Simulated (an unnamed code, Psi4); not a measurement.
# C2H5FSn: results and run times by method

C2H5FSn (SMILES C[CH2][Sn][F]) has 9 atoms, and is taken here as neutral and with spin multiplicity 1. A run at the CCSD(T)/def2-TZVPP level (213 basis functions) finished in 1.9 min in the unnamed code, on 4 threads of an Arm Neoverse V1.

Neighbour distances: Sn–F 1.95 Å, Sn–C 2.19 Å, C–C 1.52 Å, C–H 1.09 to 1.10 Å. Single points, run with the unnamed code. Settings: core potential. Each one ran with 4 threads of an Arm Neoverse V1.

| Method | Basis | Energy (hartree) | Correlation energy (hartree) | HOMO–LUMO gap (eV) | Dipole (D) | Wall time | Notes |
| --- | --- | --- | --- | --- | --- | --- | --- |
| LDA | def2-TZVPP (213 functions) | −391.74307 | – | 2.01 | – | 1.1 s |  |
| BLYP-D4 | def2-TZVPP (213 functions) | −393.38901 | – | 2.02 | – | 1.8 s |  |
| B97M-V | def2-TZVPP (213 functions) | −393.43734 | – | 2.32 | – | 7.5 s |  |
| r²SCAN-D4 | def2-TZVPP (213 functions) | −393.46279 | – | 2.44 | 2.59 | 4.0 s | also forces |
| BHLYP-D4 | def2-TZVPP (213 functions) | −393.32227 | – | 5.51 | – | 2.3 s |  |
| HSE06-D4 | def2-TZVPP (213 functions) | −393.27713 | – | 3.12 | – | 2.5 s |  |
| PBE0-D4 | def2-TZVPP (213 functions) | −393.28816 | – | 3.87 | – | 2.2 s |  |
| PBE-QIDH | def2-TZVPP (213 functions) | −393.06089 | – | – | – | 4.6 s | 7 frozen orbitals |
| MP2 | def2-QZVPP (403 functions) | −392.72559 | −1.17587 | – | – | 15 s | 7 frozen orbitals |
| RPA@PBE | def2-TZVPP (213 functions) | −392.88867 | −1.40447 | – | – | 6.5 s | 7 frozen orbitals |
| CCSD(T) | def2-TZVPP (213 functions) | −392.50273 | −0.96409 | – | – | 1.9 min | 7 frozen orbitals |

At the same numerical settings on the same kind of machine, PBE-QIDH/def2-TZVPP took about 4.4 times as long as LDA/def2-TZVPP, RPA@PBE/def2-TZVPP about 6.2 times and CCSD(T)/def2-TZVPP about 110 times. No ratio to LDA/def2-TZVPP is drawn for r²SCAN-D4/def2-TZVPP or MP2/def2-QZVPP, since the runs differ in settings.

Neighbour distances: Sn–F 1.95 Å, Sn–C 2.19 Å, C–C 1.52 Å, C–H 1.09 to 1.10 Å. Single points, computed with Psi4 1.11. Settings: density fitting; core potential. Each run used 2 threads of an Intel Xeon Platinum 8259CL (Cascade Lake).

| Method | Basis | Energy (hartree) | Correlation energy (hartree) | HOMO–LUMO gap (eV) | Dipole (D) | Notes |
| --- | --- | --- | --- | --- | --- | --- |
| PBE-D4 | def2-TZVPP (213 functions) | −393.27159 | – | 2.11 | 2.52 |  |
| r²SCAN-D4 | def2-TZVPP (213 functions) | −393.46302 | – | 2.44 | 2.59 |  |
| B3LYP-D4 | def2-TZVPP (213 functions) | −393.56660 | – | 3.44 | 2.72 |  |
| MP2 | def2-QZVPP (403 functions) | −392.72515 | −1.17556 | – | – | 7 frozen orbitals; density fitting for correlation |
| CCSD(T) | def2-TZVPP (213 functions) | −392.50303 | −0.96449 | – | – | 7 frozen orbitals; density fitting for correlation |

No ratio to PBE-D4/def2-TZVPP is drawn for the higher levels, since the runs differ in settings.

The CCSD(T)/def2-TZVPP (unnamed code) run was launched with `dft run in.yaml --threads 4 --pin off --events-out ev --progress --plain --max-ram 10444MiB`.

Times are wall-clock times, each measured once on a shared host, where other jobs can slow it. The unnamed code was a development build of December 2026, and later builds may differ in speed. Unless noted, its times include a search for a lower state from other starts. Results belong to these settings; their convergence is not shown here.
